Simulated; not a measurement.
# What PBEsol and r²SCAN cost for Ge3Si

The system is a crystal of composition Ge3Si. A relaxation of cell and atoms at the r²SCAN level (4 atoms, 8×8×8 k mesh) needed 38 s, on 4 threads of an Intel Xeon Platinum 8488C (Sapphire Rapids). Every run below took under a minute.

Starting cell: 4 atoms, space group Imm2, edges of 2.540, 4.400 and 5.008 Å, angles of 116.1°, 104.7° and 90°, 12.06 Å³ per atom. Relaxations of cell and atoms, run with an electronic-structure code. Settings: an 8×8×8 k mesh; no spin polarisation. Hardware for each run: 4 threads of an Intel Xeon Platinum 8488C (Sapphire Rapids).
- PBEsol (plane waves to 420 eV with PAW): 33 s; relaxed volume 17.31 Å³/atom, no gap
- r²SCAN (plane waves to 500 eV with PAW): 38 s; relaxed volume 17.75 Å³/atom, no gap

No ratio is drawn from the two times, since the runs differ in settings.

The r²SCAN run was launched with `dft run input.yaml --threads 4 --pin off --max-ram 6144MiB --backend cpu --events-out ev --progress --plain --runs-dir out`.

Each time is the wall time of a single run on a host shared with other jobs, which makes it rough. The program was a development build of December 2026, and later builds may differ in speed. Results belong to these settings; their convergence is not shown here.
